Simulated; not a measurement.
# The cost of calculations on BH2OCl3

BH2OCl3 has 7 atoms, and is taken here as neutral and with spin multiplicity 3, which need not be its ground state. A run at the PBE0-D4/def2-TZVP level (185 basis functions) took 34 s, on 4 threads of an Intel Xeon at 2.5 GHz. Every run below took under a minute.

Neighbour distances: B–Cl 1.79 to 1.83 Å, B–O 1.68 Å, O–H 0.98 Å. Single points, computed with an electronic-structure code. Settings: def2-TZVP (185 functions); unrestricted; no search from other starts. Each one ran with 4 threads of an Intel Xeon at 2.5 GHz.
- PBE-D4 (started from an earlier run): 21 s; energy −1481.18141 hartree
- r²SCAN-D4 (started from an earlier run): 29 s; energy −1481.70307 hartree
- PBE0-D4: 34 s; energy −1481.27059 hartree

No ratio to PBE-D4 is drawn for r²SCAN-D4 or PBE0-D4, because of different settings or a start from an earlier run.

The PBE0-D4 run was launched with `dft run in.yaml --threads 4 --pin off --events-out ev --progress --plain --max-ram 3916MiB`.

Each time is the wall time of a single run on a host shared with other jobs, which makes it rough. The times of the program are those of a development build of December 2026. Results belong to these settings; their convergence is not shown here.
